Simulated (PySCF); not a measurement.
# Timings for C8H10F2O: WP04 and B3LYP

C8H10F2O (SMILES CC(C)c1ccc(C(F)F)o1) has 21 atoms, and is taken here as neutral and with spin multiplicity 1. A run at the B3LYP/def2-SVP level (204 basis functions) finished in 15 s in PySCF, on 1 thread of an Intel Xeon 6985P-C. Every run below took under a minute.

Neighbour distances: C–F 1.36 Å, C–O 1.35 Å, C–C 1.36 to 1.53 Å, C–H 1.07 to 1.10 Å. NMR calculation with field gradients and fields on a grid, computed with PySCF 2.14.0 (with in-house routines). Settings: pcSseg-1 (237 functions); density fitting; continuum solvent, cyclohexane. WP04 took 53 s on 1 thread of an Intel Xeon 6985P-C. Result: mean C shielding 78.6 ppm, mean H shielding 28.90 ppm, HOMO–LUMO gap 5.39 eV.

The geometry is the same as above. Single point, run with PySCF 2.14.0 (with in-house routines). Settings: def2-SVP (204 functions); density fitting; continuum solvent, cyclohexane. B3LYP took 15 s on 1 thread of an Intel Xeon 6985P-C. Result: energy −585.32790 hartree, HOMO–LUMO gap 6.09 eV, dipole 3.20 D.

Times are wall-clock times, each measured once on a host shared with other jobs, which makes it rough. The results hold for the settings shown, and need not be converged.
